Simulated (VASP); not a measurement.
# How long does HSE06 take for B31SnP32?

The system is a supercell of composition B31SnP32. A run at the HSE06 level (64 atoms, 1×1×1 shifted k mesh) finished in 5.8 min in VASP, with 4 MPI ranks on an Intel Xeon 6975P-C (Granite Rapids). Every run below took under ten minutes.

Starting cell: 64 atoms, edges of 9.040 Å, angles of 90°, 11.54 Å³ per atom. Relaxation of the atoms, computed with VASP 6.6.1. Further output: populations. Settings: plane waves to 450 eV with PAW (B, P, Sn_d); a 1×1×1 shifted k mesh; spin-polarised; symmetry off. PBEsol took 8.0 min with 4 MPI ranks on an Intel Xeon 6975P-C (Granite Rapids).

Cell: 64 atoms, edges of 9.040 Å, angles of 90°, 11.54 Å³ per atom. Its atoms' positions may differ from those above. Single point with forces, stress, populations and fields on a grid, computed with VASP 6.6.1. Settings: plane waves to 420 eV with PAW (B, P, Sn_d); a 1×1×1 shifted k mesh; spin-polarised; symmetry off. HSE06 (PRECFOCK = Fast) took 5.8 min with 4 MPI ranks on an Intel Xeon 6975P-C (Granite Rapids). Result: pressure 4.5 GPa, largest force 0.274 eV/Å, net moment 0.98 μB.

The time of HSE06 includes a first step with PBE, which took 52 s.

Each step of the HSE06 run was launched with `mpirun -np 4 vasp_std > vasp.out`.

Each time is the wall time of a single run on a shared host, where other jobs can slow it. Results belong to these settings; their convergence is not shown here.
